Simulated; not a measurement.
# Timings for CH9AlN2Si: PBE, CCSD(T) and more

CH9AlN2Si (SMILES N[SiH2]N[CH2][AlH2]) has 14 atoms, and is taken here as neutral and with spin multiplicity 1. A run at the CCSD(T)/def2-TZVPP level (303 basis functions) finished in 5.9 min, on 4 threads of an Intel Xeon Platinum 8375C (Ice Lake).

Neighbour distances include: Si–N 1.71 Å, Al–C 1.96 Å, C–N 1.45 Å, Si–H 1.49 to 1.50 Å. Single points, computed with an electronic-structure code. Each one ran with 4 threads of an Intel Xeon Platinum 8375C (Ice Lake).

| Method | Basis | Energy (hartree) | Correlation energy (hartree) | HOMO–LUMO gap (eV) | Dipole (D) | Wall time | Notes |
| --- | --- | --- | --- | --- | --- | --- | --- |
| PBE-D4 | def2-TZVPP (303 functions) | −684.56862 | – | 3.02 | 0.86 | 2.8 s | also forces |
| r²SCAN-D4 | def2-TZVPP (303 functions) | −684.90778 | – | 3.62 | 0.85 | 4.5 s | also forces |
| PBE0-D4 | def2-TZVPP (303 functions) | −684.63886 | – | 5.11 | – | 3.4 s |  |
| ωB97M-V | def2-TZVPP (303 functions) | −684.93676 | – | 8.97 | 0.79 | 11 s | also forces |
| ωB97X-V | def2-TZVPP (303 functions) | −684.92001 | – | 9.37 | – | 7.5 s |  |
| B2PLYP | def2-TZVPP (303 functions) | −684.68427 | – | – | – | 6.0 s | 13 frozen orbitals |
| MP2 | def2-QZVPP (581 functions) | −683.85825 | −0.86548 | – | – | 25 s | 13 frozen orbitals |
| CCSD(T) | def2-TZVPP (303 functions) | −683.86345 | −0.89516 | – | – | 5.9 min | 13 frozen orbitals |

With matching settings and hardware, r²SCAN-D4/def2-TZVPP took about 1.6 times as long as PBE-D4/def2-TZVPP, and ωB97M-V/def2-TZVPP about 3.7 times. No ratio to PBE-D4/def2-TZVPP is drawn for the other higher levels, since the runs differ in settings.

The CCSD(T)/def2-TZVPP run was launched with `dft run in.yaml --threads 4 --pin off --events-out ev --progress --plain --max-ram 10444MiB`.

Times are wall-clock times, each measured once on a host shared with other jobs, which makes it rough. The program was a development build of December 2026, and later builds may differ in speed. Unless noted, its times include a search for a lower state from other starts. Results belong to these settings; their convergence is not shown here.
